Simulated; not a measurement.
# C2H3PSn at 2 levels of theory: results, times and hardware

C2H3PSn (SMILES C=[C]1[PH]#[Sn]1) has 7 atoms, and is taken here as neutral and with spin multiplicity 1. A run at the r²SCAN-D4/def2-SVP level (87 basis functions) finished in 2.5 s, on 1 thread of an Arm Neoverse V2. Every run below took under ten seconds.

Neighbour distances include: Sn–P 2.52 Å, Sn–C 2.18 Å, C–P 1.84 Å, C–C 1.32 Å. Single points, run with an electronic-structure code. Each one ran with 1 thread of an Arm Neoverse V2.
- r²SCAN-D4 (def2-SVP, 87 functions; no search from other starts; core potential): 2.5 s; energy −633.44843 hartree
- HF (STO-3G, 49 functions): 0.56 s; energy −6376.65965 hartree

No ratio is drawn from the two times, since the runs differ in settings.

The r²SCAN-D4/def2-SVP run was launched with `dft run input.yaml --threads 1 --pin off --max-ram 2610MiB --events-out events.jsonl --progress --plain --runs-dir runs`.

Each time is the wall time of a single run on a host shared with other jobs, which makes it rough. The times of the program are those of a development build of December 2026. Unless noted, its times include a search for a lower state from other starts. Results belong to these settings; their convergence is not shown here.
